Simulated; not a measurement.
# What r²SCAN and CCSD(T) cost for C4H6GeSi

C4H6GeSi (SMILES C#[C][GeH]([SiH3])[C]#C) has 12 atoms, and is taken here as neutral and with spin multiplicity 1. A run at the CCSD(T)/def2-SVP level (136 basis functions) finished in 16 s, on 2 threads of an Intel Xeon 6975P-C (Granite Rapids). Every run below took under a minute.

Neighbour distances include: Ge–Si 2.38 Å, Ge–C 1.90 Å, C–C 1.22 Å, Ge–H 1.53 Å. Single points, run with an electronic-structure code. Hardware for each run: 2 threads of an Intel Xeon 6975P-C (Granite Rapids).
- MP2 (def2-TZVPP, 298 functions; 18 frozen orbitals): 11 s; energy −2520.19291 hartree, correlation energy −0.98068 hartree
- CCSD(T) (def2-SVP, 136 functions; 18 frozen orbitals): 16 s; energy −2519.57452 hartree, correlation energy −0.90577 hartree

No ratio is drawn from the two times, since the runs differ in settings.

Another geometry was used too. Neighbour distances include: Ge–Si 2.34 Å, Ge–C 1.91 Å, C–C 1.20 Å, Ge–H 1.52 Å. Single point, run with an electronic-structure code. Settings: def2-SVP (136 functions); no search from other starts. r²SCAN-D4 took 1.9 s on 2 threads of an Intel Xeon 6975P-C (Granite Rapids). Result: energy −2521.78582 hartree, HOMO–LUMO gap 6.05 eV.

The CCSD(T)/def2-SVP run was launched with `dft run input.yaml --threads 2 --pin off --max-ram 5220MiB --events-out events.jsonl --progress --plain --runs-dir runs`.

Each time is the wall time of a single run on a shared host, where other jobs can slow it. The program was a development build of December 2026, and later builds may differ in speed. Unless noted, its times include a search for a lower state from other starts. Results belong to these settings; their convergence is not shown here.
